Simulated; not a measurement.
# AuH2 at 4 levels of theory: results, times and hardware

AuH2 has 3 atoms, and is taken here with a charge of +1 and with spin multiplicity 1. A run at the CCSD(T)/def2-TZVPP level (84 basis functions) took 1.1 s, on 4 threads of an Arm Neoverse V1, building on an earlier run.

Neighbour distances: Au–H 1.61 Å. Single points, run with an electronic-structure code. Settings: core potential. Each run used 4 threads of an Arm Neoverse V1.

| Method | Basis | Energy (hartree) | Correlation energy (hartree) | HOMO–LUMO gap (eV) | Wall time | Notes |
| --- | --- | --- | --- | --- | --- | --- |
| PBE-D4 | def2-TZVP (52 functions) | −136.56158 | – | 1.58 | 0.30 s | no search from other starts; started from an earlier run |
| r²SCAN-D4 | def2-TZVP (52 functions) | −136.57642 | – | 1.96 | 0.70 s | no search from other starts; started from an earlier run |
| PBE0-D4 | def2-TZVP (52 functions) | −136.50544 | – | 3.73 | 0.30 s |  |
| CCSD(T) | def2-TZVPP (84 functions) | −136.17290 | −0.64455 | – | 1.1 s | no frozen orbitals; no search from other starts; started from an earlier run |

No ratio to PBE-D4/def2-TZVP is drawn for r²SCAN-D4/def2-TZVP, PBE0-D4/def2-TZVP or CCSD(T)/def2-TZVPP, because of different settings or a start from an earlier run.

The CCSD(T)/def2-TZVPP run was launched with `dft run in.yaml --threads 4 --pin off --events-out ev --progress --plain --max-ram 3916MiB`.

Each time is the wall time of a single run on a shared host, where other jobs can slow it. The times of the program are those of a development build of December 2026. Unless noted, its times include a search for a lower state from other starts. The results hold for the settings shown, and need not be converged.
